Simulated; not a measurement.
How long does r²SCAN take for La3Hf?

The system is a crystal of composition La3Hf. A relaxation of cell and atoms at the r²SCAN level (4 atoms, 5×5×5 k mesh) took 16 s, on 2 threads of an Arm Neoverse V1.

Starting cell: 4 atoms, space group Pm-3m, edges of 5.045 Å, angles of 90°, 32.10 Å³ per atom. Relaxations of cell and atoms, run with an electronic-structure code. Settings: a 5×5×5 k mesh; no spin polarisation. Each one ran with 2 threads of an Arm Neoverse V1.

Method  Basis        Relaxed volume (Å³/atom)  Gap (eV)  Wall time
LDA     PAW, 420 eV  28.70                     none      9.2 s
BLYP    PAW, 420 eV  34.37                     none      10 s
r²SCAN  PAW, 500 eV  32.05                     none      16 s

No ratio to LDA is drawn for r²SCAN, since the runs differ in settings.

The r²SCAN run was launched with:
    dft run input.yaml --threads 2 --pin off --max-ram 5632MiB --backend cpu --events-out ev --progress --plain --runs-dir out

Times are wall-clock times, each measured once on a shared host, where other jobs can slow it. The times of the program are those of a development build of December 2026. Some runs may not have reached the lowest state. The results hold for the settings shown, and need not be converged.
